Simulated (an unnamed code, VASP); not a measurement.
# The cost of calculations on Rh

The system is a crystal of composition Rh. A run at the r²SCAN level (2 atoms, 11×11×11 k mesh) needed 4.9 s in the unnamed code, on 1 thread of an Intel Xeon 6975P-C (Granite Rapids).

Cell: 2 atoms, space group Fd-3m, edges of 3.899 Å, angles of 60°, 20.95 Å³ per atom. Single points with forces, stress and bands on a path, computed with the unnamed code. Settings: an 11×11×11 k mesh; no spin polarisation. Each run used 1 thread of an Intel Xeon 6975P-C (Granite Rapids).
- LDA (all-electron LAPW): 16 s; no gap, pressure −9.3 GPa
- PBEsol (all-electron LAPW): 17 s; no gap, pressure −5.8 GPa
- r²SCAN (plane waves to 500 eV with PAW (an earlier set); also fields on a grid and field gradients): 4.9 s; no gap, pressure −3.8 GPa

No ratio to LDA is drawn for r²SCAN, since the runs differ in settings.

Starting cell: 2 atoms, space group Fd-3m, edges of 3.856 Å, angles of 60°, 20.28 Å³ per atom. Relaxation of cell and atoms, run with VASP 6.6.1. Settings: plane waves to 600 eV with PAW (Rh_pv); an 18×18×18 k mesh; no spin polarisation; r²SCAN. Result: relaxed volume 20.42 Å³/atom, no gap.

The r²SCAN (unnamed code) run was launched with `dft run input.yaml --threads 1 --pin off --max-ram 2048MiB --backend cpu --events-out ev --progress --plain --runs-dir out`.

Each time is the wall time of a single run on a host shared with other jobs, which makes it rough. The times of the unnamed code are those of a development build of December 2026. The results hold for the settings shown, and need not be converged.
